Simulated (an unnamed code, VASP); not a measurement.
# What r²SCAN cost for Ba2ZnSe3

The system is a crystal of composition Ba2ZnSe3. A relaxation of cell and atoms at the r²SCAN+rVV10 level (6 atoms, 4×4×6 k mesh) took 2.7 min in the unnamed code, on 2 threads of an AMD EPYC 7R13 (Zen 3).

Starting cell: 6 atoms, space group Cmmm, edges of 7.891, 7.891 and 4.194 Å, angles of 90°, 90° and 132.7°, 31.97 Å³ per atom. Relaxation of cell and atoms, computed with the unnamed code. Settings: plane waves to 500 eV with PAW; a 4×4×6 k mesh; no spin polarisation. r²SCAN+rVV10 took 2.7 min on 2 threads of an AMD EPYC 7R13 (Zen 3). Result: relaxed volume 32.49 Å³/atom, gap 1.15 eV.

The cell is the same as at the start above. Single point with forces and stress, run with VASP 6.6.1. Settings: plane waves to 500 eV with PAW (Ba_sv, Se, Zn); a 4×4×4 k mesh; no spin polarisation; PBEsol. Result: gap 0.77 eV, pressure 0.6 GPa, largest force 0.085 eV/Å.

The r²SCAN+rVV10 run was launched with `dft run input.yaml --threads 2 --pin off --max-ram 29491MiB --backend cpu --events-out ev --progress --plain --runs-dir out`.

Each time is the wall time of a single run on a host shared with other jobs, which makes it rough. The times of the unnamed code are those of a development build of December 2026. Gaps are read on the k mesh, which can miss the band edges. Results belong to these settings; their convergence is not shown here.
